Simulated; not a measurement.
# The cost of calculations on Cd48S47

The system is a supercell of composition Cd48S47 with a charge of +1 per cell. A run at the HSE06 level (95 atoms, 1×1×1 shifted k mesh) took 3.1 min, on one NVIDIA GB200 GPU and 8 threads of an Arm Neoverse V2.

Cell: 95 atoms, edges of 12.371, 14.284 and 13.421 Å, angles of 90°, 24.96 Å³ per atom. Single point with forces, populations and analysis of states, run with an electronic-structure code. Settings: plane waves to 420 eV with PAW; a 1×1×1 shifted k mesh; spin-polarised; symmetry off. HSE06 took 3.1 min on one NVIDIA GB200 GPU and 8 threads of an Arm Neoverse V2. Result: largest force 0.149 eV/Å.

At one k point in this cell, the results of HSE06 may be off.

Starting cell: 95 atoms, edges of 12.371, 14.284 and 13.421 Å, angles of 90°, 24.96 Å³ per atom. Its atoms' positions may differ from those above. Relaxation of the atoms, computed with an electronic-structure code. Further output: populations. Settings: plane waves to 420 eV with PAW; a 1×1×1 shifted k mesh; no spin polarisation; symmetry off. PBEsol took 43 s on one NVIDIA H100 GPU and 4 threads of an AMD EPYC 7R13 (Zen 3). Result: no gap.

The HSE06 run was launched with `dft run in.yaml --threads 8 --pin off --max-ram 118750MiB --runs-dir r --events-out ev --progress --plain --backend cuda --devices 0, --max-vram 170GiB`.

Times are wall-clock times, each measured once on a shared host, where other jobs can slow it. Other jobs may have used the GPU too. The times of the program are those of a development build of December 2026. With spin, its times can include a search for a lower state. The 1×1×1 mesh is coarse, and a denser one would cost more. Results belong to these settings; their convergence is not shown here.
